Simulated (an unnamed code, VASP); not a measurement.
# The cost of calculations on Ga4As3P

The system is a crystal of composition Ga4As3P. A run at the HSE06 level (8 atoms, 4×4×4 k mesh) finished in 2.6 min in the unnamed code, on 4 threads of an Arm Neoverse V1.

Cell: 8 atoms, space group P-43m, edges of 5.612 Å, angles of 90°, 22.09 Å³ per atom. Single points with forces, stress and bands on a path, computed with the unnamed code. Settings: a 4×4×4 k mesh; no spin polarisation. Hardware for each run: 4 threads of an Arm Neoverse V1.

| Method | Basis | Gap (eV) | Pressure (GPa) | Largest force (eV/Å) | Wall time |
| --- | --- | --- | --- | --- | --- |
| PBE | PAW, 420 eV | 0.78 | 2.7 | 0.048 | 11 s |
| r²SCAN | PAW, 500 eV | 1.28 | 0.0 | 0.000 | 8.0 s |
| HSE06 | PAW, 420 eV | 1.68 | 0.6 | 0.007 | 2.6 min |
| PBE0 | PAW, 420 eV | 2.26 | 0.4 | 0.006 | 2.8 min |

No ratio to PBE is drawn for r²SCAN, HSE06 or PBE0, since the runs differ in settings. From PBE to HSE06 the gap goes from 0.78 to 1.68 eV.

Starting cell: 8 atoms, space group P-43m, edges of 5.683 Å, angles of 90°, 22.94 Å³ per atom. Relaxation of cell and atoms, computed with VASP 6.6.1. Settings: plane waves to 600 eV with PAW (As, Ga_d, P); a 4×4×4 k mesh; no spin polarisation; r²SCAN. Result: relaxed volume 22.09 Å³/atom, gap 1.26 eV.

The HSE06 run was launched with `dft run input.yaml --threads 4 --pin off --max-ram 6451MiB --backend cpu --events-out ev --progress --plain --runs-dir out`.

Each time is the wall time of a single run on a shared host, where other jobs can slow it. The times of the unnamed code are those of a development build of December 2026. Gaps are read on the k mesh, which can miss the band edges. The results hold for the settings shown, and need not be converged.
